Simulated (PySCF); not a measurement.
What BLYP and MP2 cost for C2H8BClP

C2H8BClP (SMILES C[BH-](P)CCl) has 13 atoms, and is taken here with a charge of −1 and with spin multiplicity 1. A run at the MP2/6-31+G* level (114 basis functions) needed 50 s in PySCF, on 1 thread of an Intel Xeon at 2.7 GHz. Every run below took under five minutes.

Neighbour distances include: C–Cl 1.79 Å, B–P 2.03 Å, B–C 1.63 to 1.64 Å, P–H 1.38 to 1.39 Å. Single points with forces, computed with PySCF 2.14.0. Hardware for each run: 1 thread of an Intel Xeon at 2.7 GHz.

Method  Basis                        Energy (hartree)  Correlation energy (hartree)  HOMO–LUMO gap (eV)  Wall time  Notes
BLYP    6-31+G* (114 functions)      −907.35131        –                             3.55                75 s
r²SCAN  aug-cc-pVDZ (195 functions)  −907.37964        –                             4.07                4.2 min
HF      def2-SVP (118 functions)     −905.00667        –                             12.77               17 s
B3LYP   6-31G* (99 functions)        −907.47893        –                             6.53                52 s       Cartesian functions
PBE0    def2-SVP (118 functions)     −906.73354        –                             7.11                64 s
MP2     6-31+G* (114 functions)      −905.90049        −0.59949                      –                   50 s       13 frozen orbitals

On like hardware and at like settings, MP2/6-31+G* took about 0.67 times as long as BLYP/6-31+G*. A ratio under one can come from fewer iterations or a quieter host. No ratio to BLYP/6-31+G* is drawn for r²SCAN/aug-cc-pVDZ, B3LYP/6-31G* or PBE0/def2-SVP, since the runs differ in settings.

The MP2/6-31+G* run was launched with:
    OMP_NUM_THREADS=1 python input.py

Each time is the wall time of a single run on a host shared with other jobs, which makes it rough. Results belong to these settings; their convergence is not shown here.
